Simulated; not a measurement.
# What LDA and CCSD(T) cost for CH5NO2

CH5NO2 (SMILES NC(O)O) has 9 atoms, and is taken here as neutral and with spin multiplicity 1. A run at the CCSD(T)/def2-TZVPP level (194 basis functions) finished in 67 s, on 2 threads of an Arm Neoverse V2. Every run below took under five minutes.

Neighbour distances include: C–O 1.39 to 1.40 Å, C–N 1.43 Å, O–H 0.96 to 0.97 Å, N–H 1.01 Å. Single points, computed with an electronic-structure code. Each run used 2 threads of an Arm Neoverse V2.

| Method | Basis | Energy (hartree) | Correlation energy (hartree) | HOMO–LUMO gap (eV) | Dipole (D) | Wall time | Notes |
| --- | --- | --- | --- | --- | --- | --- | --- |
| LDA | def2-TZVPP (194 functions) | −244.53537 | – | 6.31 | – | 1.5 s |  |
| BLYP-D4 | def2-TZVPP (194 functions) | −246.37247 | – | 6.11 | – | 1.7 s |  |
| B97M-V | def2-TZVPP (194 functions) | −246.36743 | – | 6.99 | – | 7.0 s |  |
| r²SCAN-D4 | def2-TZVPP (194 functions) | −246.29914 | – | 7.40 | 1.12 | 4.0 s | also forces |
| CAM-B3LYP-D4 | def2-TZVPP (194 functions) | −246.33963 | – | 10.86 | – | 2.6 s |  |
| HSE06-D4 | def2-TZVPP (194 functions) | −246.14910 | – | 7.87 | – | 2.5 s |  |
| PBE0-D4 | def2-TZVPP (194 functions) | −246.16113 | – | 8.64 | – | 2.2 s |  |
| PBE-QIDH | def2-TZVPP (194 functions) | −246.12483 | – | – | – | 4.3 s | 4 frozen orbitals |
| MP2 | def2-QZVPP (378 functions) | −246.00936 | −0.93398 | – | – | 16 s | 4 frozen orbitals |
| RPA@PBE | def2-TZVPP (194 functions) | −246.36657 | −1.34702 | – | – | 4.2 s | 4 frozen orbitals |
| CCSD(T) | def2-TZVPP (194 functions) | −245.98279 | −0.91911 | – | – | 67 s | 4 frozen orbitals |

At the same numerical settings on the same kind of machine, PBE-QIDH/def2-TZVPP took about 2.9 times as long as LDA/def2-TZVPP, RPA@PBE/def2-TZVPP about 2.8 times and CCSD(T)/def2-TZVPP about 45 times. No ratio to LDA/def2-TZVPP is drawn for r²SCAN-D4/def2-TZVPP or MP2/def2-QZVPP, since the runs differ in settings.

The CCSD(T)/def2-TZVPP run was launched with `dft run in.yaml --threads 2 --pin off --events-out ev --progress --plain --max-ram 4352MiB`.

Times are wall-clock times, each measured once on a shared host, where other jobs can slow it. The program was a development build of December 2026, and later builds may differ in speed. Unless noted, its times include a search for a lower state from other starts. The results hold for the settings shown, and need not be converged.
